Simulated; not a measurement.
C3H6BCl at 8 levels of theory: results, times and hardware

C3H6BCl has 11 atoms, and is taken here as neutral and with spin multiplicity 1. A run at the CCSD(T)/def2-TZVPP level (250 basis functions) finished in 96 s, on 4 threads of an Arm Neoverse V2. Every run below took under five minutes.

Neighbour distances include: C–Cl 1.83 Å, B–Cl 2.26 Å, C–C 1.52 to 1.56 Å, B–C 1.57 to 1.59 Å. Single points, run with an electronic-structure code. Hardware for each run: 4 threads of an Arm Neoverse V2.

Method     Basis                       Energy (hartree)  Correlation energy (hartree)  HOMO–LUMO gap (eV)  Dipole (D)  Wall time  Notes
PBE-D4     def2-TZVPP (250 functions)  −602.61408        –                             4.97                1.42        2.0 s      also forces
r²SCAN-D4  def2-TZVPP (250 functions)  −602.87897        –                             5.56                1.51        4.2 s      also forces
B3LYP-D4   def2-TZVPP (250 functions)  −603.03499        –                             6.86                1.47        3.7 s      also forces
PBE0-D4    def2-TZVPP (250 functions)  −602.67612        –                             7.29                –           2.2 s
ωB97X-V    def2-TZVPP (250 functions)  −602.89519        –                             11.87               –           5.5 s
B2PLYP     def2-TZVPP (250 functions)  −602.72778        –                             –                   –           4.2 s      9 frozen orbitals
MP2        def2-QZVPP (478 functions)  −602.16745        −0.85580                      –                   –           18 s       9 frozen orbitals
CCSD(T)    def2-TZVPP (250 functions)  −602.17778        −0.88512                      –                   –           96 s       9 frozen orbitals

At the same numerical settings on the same kind of machine, r²SCAN-D4/def2-TZVPP took about 2.1 times as long as PBE-D4/def2-TZVPP, and B3LYP-D4/def2-TZVPP about 1.8 times. No ratio to PBE-D4/def2-TZVPP is drawn for the other higher levels, since the runs differ in settings.

The CCSD(T)/def2-TZVPP run was launched with:
    dft run in.yaml --threads 4 --pin off --events-out ev --progress --plain --max-ram 10444MiB

Times are wall-clock times, each measured once on a host shared with other jobs, which makes it rough. The program was a development build of December 2026, and later builds may differ in speed. Unless noted, its times include a search for a lower state from other starts. Results belong to these settings; their convergence is not shown here.
